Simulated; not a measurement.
# What HF and r²SCAN cost for CH3ClSiSn

CH3ClSiSn (SMILES [SiH2]=[CH][Sn][Cl]) has 7 atoms, and is taken here as neutral and with spin multiplicity 1. A run at the r²SCAN-D4/def2-SVP level (91 basis functions) needed 2.9 s, on 1 thread of an Arm Neoverse V1.

Neighbour distances include: Sn–Cl 2.39 Å, Sn–C 2.20 Å, Si–C 1.77 Å, Si–H 1.46 to 1.47 Å. Single points, run with an electronic-structure code. Each run used 1 thread of an Arm Neoverse V1.

| Method | Basis | Energy (hartree) | Wall time | Notes |
| --- | --- | --- | --- | --- |
| r²SCAN-D4 | def2-SVP (91 functions) | −1003.63085 | 2.9 s | no search from other starts; core potential |
| HF | STO-3G (53 functions) | −6742.58419 | 0.95 s |  |

No ratio is drawn from the two times, since the runs differ in settings.

The r²SCAN-D4/def2-SVP run was launched with `dft run input.yaml --threads 1 --pin off --max-ram 2610MiB --events-out events.jsonl --progress --plain --runs-dir runs`.

Each time is the wall time of a single run on a shared host, where other jobs can slow it. The program was a development build of December 2026, and later builds may differ in speed. Unless noted, its times include a search for a lower state from other starts. The results hold for the settings shown, and need not be converged.
